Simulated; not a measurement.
What PBE and RPA@PBE cost for GeCl3

GeCl3 has 4 atoms, and is taken here with a charge of −1 and with spin multiplicity 3, which need not be its ground state. A run at the RPA@PBE/def2-TZVPD level (192 basis functions) needed 4.4 s, on 4 threads of an Arm Neoverse V2, building on an earlier run. Every run below took under a minute.

Neighbour distances: Ge–Cl 2.35 Å. Single points, computed with an electronic-structure code. Settings: def2-TZVPD (192 functions); unrestricted; no search from other starts; started from an earlier run. Each run used 4 threads of an Arm Neoverse V2.

Method     Energy (hartree)  Correlation energy (hartree)  Wall time  Notes
PBE-D4     −3456.93045       –                             2.7 s
r²SCAN-D4  −3457.70127       –                             6.5 s
B3LYP-D4   −3457.89591       –                             5.5 s
PBE0-D4    −3457.08540       –                             4.4 s
ωB97M-V    −3457.61000       –                             12 s
B2PLYP     −3457.03496       –                             6.0 s      24 frozen orbitals
MP2        −3454.83317       −0.78838                      3.0 s      24 frozen orbitals
RPA@PBE    −3455.25585       −1.28165                      4.4 s      24 frozen orbitals

No ratio to PBE-D4 is drawn for the higher levels, because of a start from an earlier run. The highest filled level lies above zero in at least one run, where the extra charge is then held only by the finite basis.

The RPA@PBE run was launched with:
    dft run in.yaml --threads 4 --pin off --events-out ev --progress --plain --max-ram 3916MiB

Each time is the wall time of a single run on a host shared with other jobs, which makes it rough. The times of the program are those of a development build of December 2026. The results hold for the settings shown, and need not be converged.
